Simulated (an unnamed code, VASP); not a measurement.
# CaPH3O4 at 2 levels of theory: results, times and hardware

The system is a periodic cell of composition CaPH3O4. A run at the r²SCAN level (36 atoms, 3×4×3 k mesh) needed 3.0 min in the unnamed code, on 1 thread of an Arm Neoverse V1.

Cell: 36 atoms, space group P2_1/c, edges of 7.749, 6.793 and 7.979 Å, angles of 90°, 110.1° and 90°, 10.95 Å³ per atom. Single points with forces, stress, populations and field gradients, run with the unnamed code. Settings: a 3×4×3 k mesh; no spin polarisation. Each run used 1 thread of an Arm Neoverse V1.
- PBE (plane waves to 420 eV with PAW): 92 s; gap 6.09 eV, pressure 0.2 GPa, largest force 0.097 eV/Å
- r²SCAN (plane waves to 500 eV with PAW): 3.0 min; gap 6.68 eV, pressure −3.7 GPa, largest force 0.552 eV/Å

No ratio is drawn from the two times, since the runs differ in settings.

The cell is the same as above. Single point with forces, stress and field gradients, computed with VASP 6.6.1. Settings: plane waves to 580 eV with PAW (Ca_sv, H, O, P); a 3×4×3 k mesh; no spin polarisation. r²SCAN result: gap 6.67 eV, pressure −4.1 GPa, largest force 0.669 eV/Å.

The forces show that the atoms are well away from equilibrium.

The r²SCAN (unnamed code) run was launched with `dft run input.yaml --threads 1 --pin off --max-ram 2560MiB --backend cpu --events-out ev --progress --plain --runs-dir out`.

Each time is the wall time of a single run on a shared host, where other jobs can slow it. The times of the unnamed code are those of a development build of December 2026. Gaps are read on the k mesh, which can miss the band edges. The results hold for the settings shown, and need not be converged.
